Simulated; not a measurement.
# C2H9FO2Si2: results and run times by method

C2H9FO2Si2 has 16 atoms, and is taken here as neutral and with spin multiplicity 1. A geometry optimisation at the B3LYP-D4/STO-3G level (52 basis functions) finished in 2.0 min, on 1 thread of an Arm Neoverse V2. Every run below took under five minutes.

Neighbour distances at the start include: Si–Si 2.22 Å, Si–F 1.59 Å, Si–O 1.68 Å, C–O 1.42 Å. Geometry optimisation, run with an electronic-structure code. Settings: STO-3G (52 functions). B3LYP-D4 took 2.0 min on 1 thread of an Arm Neoverse V2. Result: energy −899.78539 hartree, dipole 1.88 D.

Neighbour distances at the start include: Si–Si 2.22 Å, Si–F 1.59 Å, Si–O 1.68 Å, C–O 1.42 Å. Geometry optimisation, computed with an electronic-structure code. Settings: 6-31G (89 functions). HF took 89 s on 1 thread of an Arm Neoverse V2. Result: energy −907.87965 hartree, dipole 2.05 D.

The B3LYP-D4/STO-3G run was launched with `dft run input.yaml --threads 1 --pin off --max-ram 2048MiB --backend cpu --events-out ev --progress --plain --runs-dir out`.

Each time is the wall time of a single run on a shared host, where other jobs can slow it. The program was a development build of December 2026, and later builds may differ in speed. Unless noted, its times include a search for a lower state from other starts. Results belong to these settings; their convergence is not shown here.
